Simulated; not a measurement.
# Timings for CH4MgO2: r²SCAN, CCSD(T) and more

CH4MgO2 (SMILES OC=[O+][MgH2-]) has 8 atoms, and is taken here as neutral and with spin multiplicity 1. A run at the CCSD(T)/def2-TZVP level (149 basis functions) needed 2.6 min, on 1 thread of an AMD EPYC (Zen 3). Every run below took under five minutes.

Neighbour distances include: Mg–O 2.11 Å, C–O 1.21 to 1.29 Å, Mg–H 1.60 to 1.72 Å, O–H 1.02 Å. Single points, computed with an electronic-structure code. Each one ran with 1 thread of an AMD EPYC (Zen 3).

| Method | Basis | Energy (hartree) | Wall time | Notes |
| --- | --- | --- | --- | --- |
| r²SCAN-D4 | def2-SVP (80 functions) | −390.69268 | 5.1 s | no search from other starts |
| HF | STO-3G (28 functions) | −384.46305 | 0.75 s |  |

No ratio is drawn from the two times, since the runs differ in settings.

Another geometry was used too. Neighbour distances include: Mg–O 2.05 Å, C–O 1.24 to 1.28 Å, Mg–H 1.70 to 1.80 Å, O–H 1.08 Å. Single point, run with an electronic-structure code. Settings: def2-TZVP (149 functions). CCSD(T) (4 frozen orbitals) took 2.6 min on 1 thread of an AMD EPYC (Zen 3). Result: energy −390.50254 hartree, correlation energy −0.89430 hartree.

The CCSD(T)/def2-TZVP run was launched with `dft run input.yaml --threads 1 --pin off --max-ram 2610MiB --events-out events.jsonl --progress --plain --runs-dir runs`.

Each time is the wall time of a single run on a shared host, where other jobs can slow it. The times of the program are those of a development build of December 2026. Unless noted, its times include a search for a lower state from other starts. Results belong to these settings; their convergence is not shown here.
